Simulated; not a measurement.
# C3H9Cl2NZn: results and run times by method

C3H9Cl2NZn has 16 atoms, and is taken here as neutral and with spin multiplicity 1. A run at the CCSD(T)/def2-TZVP level (277 basis functions) needed 5.9 min, on 8 threads of an Intel Xeon Platinum 8259CL (Cascade Lake). Every run below took under ten minutes.

Neighbour distances: Zn–Cl 2.16 Å, Zn–N 2.11 Å, C–N 1.46 to 1.47 Å, C–H 1.10 to 1.11 Å. Single points, computed with an electronic-structure code. Each one ran with 8 threads of an Intel Xeon Platinum 8259CL (Cascade Lake).

| Method | Basis | Energy (hartree) | Dipole (D) | Wall time | Notes |
| --- | --- | --- | --- | --- | --- |
| LDA | def2-TZVPP | −2867.05851 | 5.93 | 4.7 s | also forces |
| PBE-D4 | def2-TZVPP | −2873.63510 | 5.92 | 6.5 s | also forces |
| B97M-V | def2-TZVPP | −2873.90738 | 5.94 | 17 s | also forces |
| r²SCAN-D4 | def2-TZVPP | −2874.33412 | 6.08 | 9.9 s | also forces |
| B3LYP-D4 | def2-TZVPP | −2874.61873 | 6.06 | 13 s | also forces |
| PBE0-D4 | def2-TZVPP | −2873.75753 | 6.11 | 13 s | also forces |
| ωB97M-V | def2-TZVPP | −2874.27467 | 6.11 | 24 s | also forces |
| B2PLYP | def2-TZVPP | −2873.80735 | – | 15 s |  |
| MP2 | def2-TZVPP | −2871.95541 | – | 12 s |  |
| CCSD(T) | def2-TZVP (277 functions) | −2871.93542 | – | 5.9 min |  |

With matching settings and hardware, r²SCAN-D4/def2-TZVPP took about 1.5 times as long as PBE-D4/def2-TZVPP, and ωB97M-V/def2-TZVPP about 3.7 times. No ratio to PBE-D4/def2-TZVPP is drawn for B2PLYP/def2-TZVPP, MP2/def2-TZVPP or CCSD(T)/def2-TZVP, since the runs differ in settings.

The CCSD(T)/def2-TZVP run was launched with `dft run input.yaml --threads 8 --pin off --max-ram 18432MiB --backend cpu --events-out ev --progress --plain --runs-dir out`.

Each time is the wall time of a single run on a host shared with other jobs, which makes it rough. The times of the program are those of a development build of December 2026. Unless noted, its times include a search for a lower state from other starts. The results hold for the settings shown, and need not be converged.
